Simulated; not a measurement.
# The cost of calculations on C4H11P

C4H11P (SMILES CCCPC) has 16 atoms, and is taken here as neutral and with spin multiplicity 1. A run at the r²SCAN-D4/def2-SVP level (129 basis functions) finished in 6.0 s, on 2 threads of an AMD EPYC (Zen 3).

Neighbour distances: C–P 1.85 to 1.87 Å, C–C 1.52 to 1.53 Å, P–H 1.40 Å, C–H 1.09 Å. Single points, computed with an electronic-structure code. Each one ran with 2 threads of an AMD EPYC (Zen 3).

| Method | Basis | Energy (hartree) | Wall time | Notes |
| --- | --- | --- | --- | --- |
| r²SCAN-D4 | def2-SVP (129 functions) | −500.04402 | 6.0 s | no search from other starts |
| HF | STO-3G (40 functions) | −492.96740 | 0.78 s |  |

No ratio is drawn from the two times, since the runs differ in settings.

The r²SCAN-D4/def2-SVP run was launched with `dft run input.yaml --threads 2 --pin off --max-ram 4350MiB --events-out events.jsonl --progress --plain --runs-dir runs`.

Each time is the wall time of a single run on a shared host, where other jobs can slow it. The times of the program are those of a development build of December 2026. Unless noted, its times include a search for a lower state from other starts. Results belong to these settings; their convergence is not shown here.
